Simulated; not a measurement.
# Al15N15H36 at 3 levels of theory: results, times and hardware

Al15N15H36 has 66 atoms, and is taken here as neutral and with spin multiplicity 3, which need not be its ground state. A run at the PBE0-D4/def2-SVP level (660 basis functions) needed 23 s, on one NVIDIA H100 GPU and 4 threads of an AMD EPYC 7R13 (Zen 3). Every run below took under a minute.

Neighbour distances: Al–Al 2.97 to 2.99 Å, Al–N 1.88 to 2.00 Å, Al–H 1.60 to 1.64 Å, N–H 1.03 to 1.04 Å. Single points, computed with an electronic-structure code. Settings: unrestricted. Hardware for each run: one NVIDIA H100 GPU and 4 threads of an AMD EPYC 7R13 (Zen 3).
- PBE-D4 (def2-SVP, 660 functions; no search from other starts; density fitting; started from an earlier run): 23 s; energy −4476.07329 hartree
- HSE06-D4 (STO-3G, 246 functions; also forces): 43 s; energy −4424.00257 hartree, dipole 2.28 D
- PBE0-D4 (def2-SVP, 660 functions; no search from other starts; density fitting): 23 s; energy −4476.51085 hartree

No ratio to PBE-D4/def2-SVP is drawn for HSE06-D4/STO-3G or PBE0-D4/def2-SVP, since the runs differ in settings.

The PBE0-D4/def2-SVP run was launched with `dft run in.yaml --threads 4 --pin off --events-out ev --progress --plain --max-ram 66560MiB --backend cuda --devices 0, --max-vram 37GiB`.

Times are wall-clock times, each measured once on a shared host, where other jobs can slow it. Other jobs may have used the GPU too. The program was a development build of December 2026, and later builds may differ in speed. Unless noted, its times include a search for a lower state from other starts. Results belong to these settings; their convergence is not shown here.
